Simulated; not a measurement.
# BeF2 at 2 levels of theory: results, times and hardware

The system is a periodic cell of composition BeF2. A run at the r²SCAN level (24 atoms, 4×4×4 k mesh) finished in 11 min, on 1 thread of an Arm Neoverse V1.

Cell: 24 atoms, space group P4_2/mmc, edges of 6.943, 6.943 and 8.550 Å, angles of 90°, 17.17 Å³ per atom. Single points with forces and stress, run with an electronic-structure code. Settings: no spin polarisation. Hardware for each run: 1 thread of an Arm Neoverse V1.
- PBE (plane waves to 420 eV with PAW; 2×2×2 mesh): 11 s; gap 7.87 eV, pressure 0.0 GPa, largest force 0.001 eV/Å
- r²SCAN (plane waves to 500 eV with PAW; 4×4×4 mesh; also bands on a path, DOS, populations and fields on a grid): 11 min; gap 8.85 eV, pressure −2.0 GPa, largest force 0.177 eV/Å

No cost ratio is given, since the runs differ in settings.

The r²SCAN run was launched with `dft run input.yaml --threads 1 --pin off --max-ram 2560MiB --backend cpu --events-out ev --progress --plain --runs-dir out`.

Times are wall-clock times, each measured once on a shared host, where other jobs can slow it. The program was a development build of December 2026, and later builds may differ in speed. Gaps are read on the k mesh, which can miss the band edges. Results belong to these settings; their convergence is not shown here.
